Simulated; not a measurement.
# Timings for Hf2TiO5: PBE and r²SCAN

The system is a crystal of composition Hf2TiO5. A run at the r²SCAN level (8 atoms, 8×8×6 k mesh) needed 93 s, on 1 thread of an Intel Xeon Platinum 8259CL (Cascade Lake). Every run below took under five minutes.

Cell: 8 atoms, space group Cmmm, edges of 5.139, 5.139 and 5.311 Å, angles of 90°, 90° and 115.6°, 15.82 Å³ per atom. Single points with forces and stress, run with an electronic-structure code. Settings: an 8×8×6 k mesh; no spin polarisation. Each run used 1 thread of an Intel Xeon Platinum 8259CL (Cascade Lake).

| Method | Basis | Gap (eV) | Pressure (GPa) | Largest force (eV/Å) | Wall time | Notes |
| --- | --- | --- | --- | --- | --- | --- |
| PBE | PAW, 420 eV | none | 0.0 | 0.007 | 4.0 min | also bands on a path, DOS, Bader charges, populations and fields on a grid |
| r²SCAN | PAW, 500 eV | none | −3.5 | 0.152 | 93 s |  |

No ratio is drawn from the two times, since the runs differ in settings.

The r²SCAN run was launched with `dft run input.yaml --threads 1 --pin off --max-ram 2560MiB --backend cpu --events-out ev --progress --plain --runs-dir out`.

Times are wall-clock times, each measured once on a host shared with other jobs, which makes it rough. The program was a development build of December 2026, and later builds may differ in speed. The results hold for the settings shown, and need not be converged.
